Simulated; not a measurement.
# Timings for CH3BClSi: PBE, CCSD(T) and more

CH3BClSi has 7 atoms, and is taken here with a charge of −1 and with spin multiplicity 1. A run at the CCSD(T)/def2-TZVPPD level (224 basis functions) finished in 1.7 min, on 2 threads of an Intel Xeon Platinum 8259CL (Cascade Lake). Every run below took under five minutes.

Neighbour distances include: Si–Cl 2.23 Å, Si–C 2.26 Å, B–Si 1.94 Å, B–C 1.47 Å. Single points, run with an electronic-structure code. Settings: def2-TZVPPD (224 functions). Each one ran with 2 threads of an Intel Xeon Platinum 8259CL (Cascade Lake).

| Method | Energy (hartree) | Correlation energy (hartree) | HOMO–LUMO gap (eV) | Wall time | Notes |
| --- | --- | --- | --- | --- | --- |
| PBE-D4 | −814.10741 | – | – | 4.3 s |  |
| r²SCAN-D4 | −814.43017 | – | – | 8.0 s |  |
| B3LYP-D4 | −814.58396 | – | – | 7.0 s |  |
| PBE0-D4 | −814.17651 | – | 4.35 | 7.0 s |  |
| ωB97M-V | −814.45484 | – | – | 16 s |  |
| CCSD(T) | −813.43433 | −0.66543 | – | 1.7 min | 12 frozen orbitals |

On like hardware and at like settings, r²SCAN-D4 took about 1.9 times as long as PBE-D4, ωB97M-V about 3.8 times and CCSD(T) about 23 times.

The CCSD(T) run was launched with `dft run in.yaml --threads 2 --pin off --events-out ev --progress --plain --max-ram 4352MiB`.

Each time is the wall time of a single run on a host shared with other jobs, which makes it rough. The program was a development build of December 2026, and later builds may differ in speed. Unless noted, its times include a search for a lower state from other starts. The results hold for the settings shown, and need not be converged.
